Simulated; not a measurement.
# C3H9ISn at 2 levels of theory: results, times and hardware

C3H9ISn has 14 atoms, and is taken here as neutral and with spin multiplicity 1. A run at the r²SCAN-D4/def2-SVP level (139 basis functions) needed 3.6 s, on 2 threads of an Arm Neoverse V1. Every run below took under ten seconds.

Neighbour distances include: Sn–I 3.00 Å, C–I 2.11 Å, C–C 1.32 to 1.49 Å, Sn–H 1.83 Å. No bond of normal length joins C3H7ISn, H and H, which come within 0.80 Å. Single points, computed with an electronic-structure code. Each run used 2 threads of an Arm Neoverse V1.

| Method | Basis | Energy (hartree) | Wall time | Notes |
| --- | --- | --- | --- | --- |
| r²SCAN-D4 | def2-SVP (139 functions) | −631.65936 | 3.6 s | no search from other starts; core potential |
| HF | STO-3G (78 functions) | −12931.27148 | 1.3 s |  |

No ratio is drawn from the two times, since the runs differ in settings.

The r²SCAN-D4/def2-SVP run was launched with `dft run input.yaml --threads 2 --pin off --max-ram 4350MiB --events-out events.jsonl --progress --plain --runs-dir runs`.

Each time is the wall time of a single run on a host shared with other jobs, which makes it rough. The program was a development build of December 2026, and later builds may differ in speed. Unless noted, its times include a search for a lower state from other starts. Results belong to these settings; their convergence is not shown here.
